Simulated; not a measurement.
# Eu2PI: results and run times by method

The system is a crystal of composition Eu2PI. A run at the PBE0 level (4 atoms, 4×4×4 k mesh) finished in 2.2 min, on 4 threads of an Intel Xeon Platinum 8375C (Ice Lake), building on an earlier run.

Cell: 4 atoms, space group R-3m, edges of 8.170 Å, angles of 31.5°, 32.98 Å³ per atom. Single points with forces, stress, populations and fields on a grid, computed with an electronic-structure code. Settings: plane waves to 420 eV with PAW; a 4×4×4 k mesh; spin-polarised; started from an earlier run. Hardware for each run: 4 threads of an Intel Xeon Platinum 8375C (Ice Lake).

| Method | Gap (eV) | Pressure (GPa) | Largest force (eV/Å) | Wall time | Notes |
| --- | --- | --- | --- | --- | --- |
| PBE+U | 1.20 | 0.7 | 0.016 | 4.1 s | U = 6 eV on Eu |
| HF | 7.36 | 7.2 | 0.238 | 2.9 min | also DOS |
| PBE0 | 2.16 | 0.5 | 0.023 | 2.2 min | also DOS |

No ratio to PBE+U is drawn for PBE0, since the runs differ in settings. The gap is 0.96 eV wider with PBE0 than with PBE+U.

The starting cell is the same as above. Relaxations at fixed volume, computed with an electronic-structure code. Further output: populations. Settings: a 6×6×6 k mesh; spin-polarised; started from an earlier run. Each run used 4 threads of an Arm Neoverse V1.

| Method | Basis | Gap (eV) | Wall time | Notes |
| --- | --- | --- | --- | --- |
| BLYP-D3(BJ)+U | PAW, 420 eV | 1.29 | 56 s | U = 6 eV on Eu |
| r²SCAN-D3(BJ)-ATM+U | PAW, 500 eV | 1.24 | 1.8 min | U = 4 eV on Eu |

No ratio is drawn from the two times, since the runs differ in settings.

The PBE0 run was launched with `dft run input.yaml --threads 4 --pin off --max-ram 6144MiB --backend cpu --events-out ev --progress --plain --runs-dir out`.

Times are wall-clock times, each measured once on a shared host, where other jobs can slow it. The times of the program are those of a development build of December 2026. With spin, its times can include a search for a lower state. Gaps are read on the k mesh, which can miss the band edges. Results belong to these settings; their convergence is not shown here.
